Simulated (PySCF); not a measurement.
# YbB3H14O at 2 levels of theory: results, times and hardware

YbB3H14O has 19 atoms, and is taken here with a charge of −1 and with spin multiplicity 1. A run at the ωB97X level (157 basis functions) finished in 14 s in PySCF, on 4 threads of an Arm Neoverse V1, building on an earlier run. Every run below took under a minute.

Neighbour distances include: Yb–O 2.54 Å, Yb–B 2.61 to 2.69 Å, Yb–H 2.45 to 2.72 Å, O–H 0.97 Å. Single points with forces, run with PySCF 2.14.0. Settings: Yb lcecp-0-SVP with ECP60, B def2-SVP, H def2-SVP, O def2-SVP (157 functions); density fitting; 14 f electrons in the core, outside the multiplicity; started from an earlier run. Each one ran with 4 threads of an Arm Neoverse V1.

| Method | Energy (hartree) | HOMO–LUMO gap (eV) | Wall time |
| --- | --- | --- | --- |
| revPBE | −191.17149 | 5.90 | 9.7 s |
| ωB97X | −191.19069 | 11.83 | 14 s |

No ratio is drawn from the two times, because of a start from an earlier run.

The ωB97X run was launched with `OMP_NUM_THREADS=4 python run.py`.

Times are wall-clock times, each measured once on a shared host, where other jobs can slow it. Results belong to these settings; their convergence is not shown here.
